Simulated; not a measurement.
# CoC215: results and run times by method

The system is a supercell of composition CoC215. A run at the HSE06 level (216 atoms, 1×1×1 shifted k mesh) needed 2.0 min, on one NVIDIA GB200 GPU and 8 threads of an Arm Neoverse V2.

Cell: 216 atoms, edges of 10.661 Å, angles of 90°, 5.61 Å³ per atom. Single point with forces, populations and analysis of states, computed with an electronic-structure code. Settings: plane waves to 420 eV with PAW; a 1×1×1 shifted k mesh; spin-polarised; symmetry off. HSE06 took 2.0 min on one NVIDIA GB200 GPU and 8 threads of an Arm Neoverse V2. Result: largest force 0.192 eV/Å.

At one k point in this cell, the results of HSE06 may be off.

Starting cell: 216 atoms, edges of 10.661 Å, angles of 90°, 5.61 Å³ per atom. Its atoms' positions may differ from those above. Relaxation of the atoms, computed with an electronic-structure code. Further output: populations. Settings: plane waves to 420 eV with PAW; a 1×1×1 shifted k mesh; spin-polarised; symmetry off. PBEsol took 18 s on one NVIDIA GB200 GPU and 8 threads of an Arm Neoverse V2. Result: gap 0.56 eV, net moment 1.00 μB.

The HSE06 run was launched with `dft run in.yaml --threads 8 --pin off --max-ram 118750MiB --runs-dir r --events-out ev --progress --plain --backend cuda --devices 0, --max-vram 170GiB`.

Times are wall-clock times, each measured once on a host shared with other jobs, which makes it rough. Other jobs may have used the GPU too. The times of the program are those of a development build of December 2026. With spin, its times can include a search for a lower state. Gaps lie between the cell's highest filled and lowest empty level on the k mesh. Results belong to these settings; their convergence is not shown here.
